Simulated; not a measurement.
# The cost of calculations on Pd3Sb

The system is a crystal of composition Pd3Sb. A relaxation of cell and atoms at the r²SCAN level (4 atoms, 12×12×12 k mesh) took 93 s, on 1 thread of an Arm Neoverse V2. Every run below took under five minutes.

Starting cell: 4 atoms, space group Fm-3m, edges of 4.517 Å, angles of 60°, 16.29 Å³ per atom. Relaxations of cell and atoms, computed with an electronic-structure code. Settings: a 12×12×12 k mesh; no spin polarisation.

| Method | Basis | Relaxed volume (Å³/atom) | Gap (eV) | Wall time | Hardware | Notes |
| --- | --- | --- | --- | --- | --- | --- |
| PBE | PAW, 420 eV | 16.70 | none | 56 s | 1 thread, Arm Neoverse V1 |  |
| PBEsol | PAW, 420 eV | 15.89 | none | 41 s | 1 thread, Intel Xeon Platinum 8488C (Sapphire Rapids) | also fields on a grid |
| r²SCAN | PAW, 500 eV | 16.26 | none | 93 s | 1 thread, Arm Neoverse V2 |  |

No ratio to PBE is drawn for r²SCAN, since the runs differ in hardware and settings.

The r²SCAN run was launched with `dft run input.yaml --threads 1 --pin off --max-ram 3072MiB --backend cpu --events-out ev --progress --plain --runs-dir out`.

Each time is the wall time of a single run on a host shared with other jobs, which makes it rough. The program was a development build of December 2026, and later builds may differ in speed. The results hold for the settings shown, and need not be converged.
